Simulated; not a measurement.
# In33O47: results and run times by method

The system is a supercell of composition In33O47 with a charge of −2 per cell. A run at the HSE06 level (80 atoms, 1×1×1 shifted k mesh) needed 81 s, on one NVIDIA GB300 GPU and 8 threads of an Arm Neoverse V2. Every run below took under five minutes.

Cell: 80 atoms, edges of 10.161 Å, angles of 90°, 13.12 Å³ per atom. Single point with forces, populations and analysis of states, computed with an electronic-structure code. Settings: plane waves to 420 eV with PAW; a 1×1×1 shifted k mesh; spin-polarised; symmetry off. HSE06 took 81 s on one NVIDIA GB300 GPU and 8 threads of an Arm Neoverse V2. Result: gap 0.76 eV, largest force 0.229 eV/Å, net moment 1.00 μB.

At one k point in this cell, the results of HSE06 may be off.

Starting cell: 80 atoms, edges of 10.161 Å, angles of 90°, 13.12 Å³ per atom. Its atoms' positions may differ from those above. Relaxation of the atoms, computed with an electronic-structure code. Further output: populations. Settings: plane waves to 420 eV with PAW; a 1×1×1 shifted k mesh; spin-polarised; symmetry off. PBEsol took 22 s on one NVIDIA GB300 GPU and 8 threads of an Arm Neoverse V2. Result: gap 0.29 eV, net moment 1.00 μB.

The HSE06 run was launched with `dft run in.yaml --threads 8 --pin off --max-ram 118750MiB --runs-dir r --events-out ev --progress --plain --backend cuda --devices 0,`.

Times are wall-clock times, each measured once on a host shared with other jobs, which makes it rough. Other jobs may have used the GPU too. The times of the program are those of a development build of December 2026. With spin, its times can include a search for a lower state. Gaps lie between the cell's highest filled and lowest empty level on the k mesh. Results belong to these settings; their convergence is not shown here.
